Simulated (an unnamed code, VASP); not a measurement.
Sc at 5 levels of theory: results, times and hardware

The system is a crystal of composition Sc. A run at the HSE06 level (2 atoms, 11×11×6 k mesh) needed 8.0 s in the unnamed code, on one NVIDIA GB300 GPU and 8 threads of an Arm Neoverse V2.

Cell: 2 atoms, space group P6_3/mmc, edges of 3.275, 3.275 and 5.105 Å, angles of 90°, 90° and 120°, 23.72 Å³ per atom. Single points with forces and populations, run with the unnamed code. Settings: an 11×11×6 k mesh; no spin polarisation.

Method  Basis        Gap (eV)  Wall time  Hardware
LDA     PAW, 420 eV  none      2.3 s      1 × NVIDIA H100 + 2 threads, AMD EPYC 7R13 (Zen 3)
PBE     PAW, 420 eV  none      3.1 s      1 × NVIDIA H100 + 2 threads, AMD EPYC 7R13 (Zen 3)
r²SCAN  PAW, 500 eV  none      1.8 s      1 × NVIDIA GB300 + 8 threads, Arm Neoverse V2
HSE06   PAW, 420 eV  none      8.0 s      1 × NVIDIA GB300 + 8 threads, Arm Neoverse V2
PBE0    PAW, 420 eV  none      20 s       1 × NVIDIA H100 + 2 threads, AMD EPYC 7R13 (Zen 3)

No ratio to PBE is drawn for r²SCAN, HSE06 or PBE0, because of different hardware or settings or a GPU on a shared host.

Starting cell: 2 atoms, space group P6_3/mmc, edges of 3.309, 3.309 and 5.273 Å, angles of 90°, 90° and 120°, 25.00 Å³ per atom. Relaxations of cell and atoms, computed with VASP 6.6.1. Settings: plane waves to 600 eV with PAW (Sc_sv); a 15×15×8 k mesh; no spin polarisation. Each one ran with 1 MPI rank on an Intel Xeon 6975P-C (Granite Rapids).

Method  Relaxed volume (Å³/atom)  Gap (eV)
PBE     24.63                     none
r²SCAN  24.99                     none

The cell relaxes to 24.99 Å³ per atom with r²SCAN, against 24.63 with PBE.

The r²SCAN (VASP) run was launched with:
    mpirun -np 1 vasp_std > vasp.out

Each time is the wall time of a single run on a host shared with other jobs, which makes it rough. Other jobs may have used the GPU too. The times of the unnamed code are those of a development build of December 2026. Results belong to these settings; their convergence is not shown here.
